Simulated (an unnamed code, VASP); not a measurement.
# Mg10Si5: results and run times by method

The system is a slab of composition Mg10Si5. A relaxation of the atoms at the r²SCAN level (15 atoms, 6×4×1 k mesh) needed 6.6 min in the unnamed code, on 4 threads of an Intel Xeon at 2.5 GHz (Skylake/Cascade Lake).

Starting cell: 15 atoms, edges of 4.483, 6.340 and 22.966 Å, angles of 90°. Relaxation of the atoms, computed with the unnamed code. Further output: fields on a grid. Settings: plane waves to 500 eV with PAW (an earlier set); a 6×4×1 k mesh; no spin polarisation. r²SCAN took 6.6 min on 4 threads of an Intel Xeon at 2.5 GHz (Skylake/Cascade Lake). Result: gap 0.61 eV.

Another structure of this composition, at the start: 15 atoms, edges of 4.433, 4.433 and 30.288 Å, angles of 90°, 90° and 120°. Relaxation of the atoms, computed with VASP 6.6.1. Settings: plane waves to 520 eV with PAW (Mg, Si); a 7×7×1 k mesh; no spin polarisation; PBE-D3(BJ). Result: gap 0.46 eV.

A busy host probably lengthened the run of PBE-D3(BJ).

The r²SCAN run was launched with `dft run input.yaml --threads 4 --pin off --max-ram 12288MiB --backend cpu --events-out ev --progress --plain --runs-dir out`.

Times are wall-clock times, each measured once on a shared host, where other jobs can slow it. The unnamed code was a development build of December 2026, and later builds may differ in speed. Gaps lie between the cell's highest filled and lowest empty level on the k mesh. Results belong to these settings; their convergence is not shown here.
